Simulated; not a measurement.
What PBE and HSE06 cost for CdGa35N35

The system is a supercell of composition CdGa35N35 with a charge of +2 per cell. A run at the HSE06 level (71 atoms, 1×1×1 shifted k mesh) took 27 s, on one NVIDIA H100 GPU and 4 threads of an AMD EPYC 7R13 (Zen 3), building on an earlier run. Every run below took under a minute.

Cell: 71 atoms, edges of 9.656, 9.656 and 10.487 Å, angles of 90°, 90° and 120°, 11.93 Å³ per atom. Single points with forces, run with an electronic-structure code. Settings: no spin polarisation. Each one ran with one NVIDIA H100 GPU and 4 threads of an AMD EPYC 7R13 (Zen 3).

Method  Basis                         k mesh         Gap (eV)  Largest force (eV/Å)  Wall time  Notes
PBE     PAW (an earlier set), 420 eV  2×2×2 shifted  1.07      0.105                 8.0 s      started from an earlier run; also populations and analysis of states
r²SCAN  PAW (an earlier set), 500 eV  2×2×2 shifted  1.26      0.200                 5.4 s
HSE06   PAW (an earlier set), 420 eV  1×1×1 shifted  2.19      0.383                 27 s       started from an earlier run; also populations and analysis of states

No ratio to PBE is drawn for r²SCAN or HSE06, since the runs differ in settings.

Times are wall-clock times, each measured once on a shared host, where other jobs can slow it. Other jobs may have used the GPU too. The times of the program are those of a development build of December 2026. Gaps lie between the cell's highest filled and lowest empty level on the k mesh. The 1×1×1 mesh is coarse, and a denser one would cost more. The results hold for the settings shown, and need not be converged.
